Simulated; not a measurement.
# The cost of calculations on Mg18Zn14O32

The system is an interface cell of composition Mg18Zn14O32. A run at the HSE06 level (64 atoms, 3×4×1 k mesh) needed 83 s, on one NVIDIA H100 GPU and 4 threads of an AMD EPYC 7R13 (Zen 3).

Cell: 64 atoms, edges of 5.331, 3.302 and 44.131 Å, angles of 90°. Single points with forces, populations and analysis of states, run with an electronic-structure code. Settings: a 3×4×1 k mesh; no spin polarisation. Hardware for each run: one NVIDIA H100 GPU and 4 threads of an AMD EPYC 7R13 (Zen 3).

| Method | Basis | Gap (eV) | Largest force (eV/Å) | Wall time |
| --- | --- | --- | --- | --- |
| r²SCAN | PAW, 500 eV | 1.49 | 0.094 | 6.3 s |
| HSE06 | PAW, 420 eV | 2.75 | 0.163 | 83 s |

No cost ratio is given, since the runs differ in settings.

The HSE06 run was launched with `dft run in.yaml --threads 4 --pin off --max-ram 42750MiB --runs-dir r --events-out ev --progress --plain --backend cuda --devices 0, --max-vram 37GiB`.

Each time is the wall time of a single run on a host shared with other jobs, which makes it rough. Other jobs may have used the GPU too. The program was a development build of December 2026, and later builds may differ in speed. Gaps lie between the cell's highest filled and lowest empty level on the k mesh. Results belong to these settings; their convergence is not shown here.
